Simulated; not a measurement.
# How long does r²SCAN take for RhCl4?

The system is a crystal of composition RhCl4. A run at the r²SCAN level (5 atoms, 6×6×10 k mesh) took 66 s, on 1 thread of an Intel Xeon 6975P-C (Granite Rapids). Every run below took under five minutes.

Cell: 5 atoms, space group Cmmm, edges of 6.422, 6.422 and 3.449 Å, angles of 90°, 90° and 98.6°, 28.13 Å³ per atom. Single points with forces, stress and populations, computed with an electronic-structure code. Settings: a 6×6×10 k mesh; spin-polarised. Hardware for each run: 1 thread of an Intel Xeon 6975P-C (Granite Rapids).
- PBE (plane waves to 420 eV with PAW; started from an earlier run; also bands on a path, DOS, Bader charges and fields on a grid): 85 s; no gap, pressure 0.0 GPa, largest force 0.001 eV/Å, net moment 0.40 μB
- r²SCAN (plane waves to 500 eV with PAW): 66 s; no gap, pressure −1.1 GPa, largest force 0.137 eV/Å, net moment 0.43 μB

No cost ratio is given, since the runs differ in settings.

The r²SCAN run was launched with `dft run input.yaml --threads 1 --pin off --max-ram 2560MiB --backend cpu --events-out ev --progress --plain --runs-dir out`.

Times are wall-clock times, each measured once on a host shared with other jobs, which makes it rough. The times of the program are those of a development build of December 2026. With spin, its times can include a search for a lower state. Some runs may not have reached the lowest state. The results hold for the settings shown, and need not be converged.
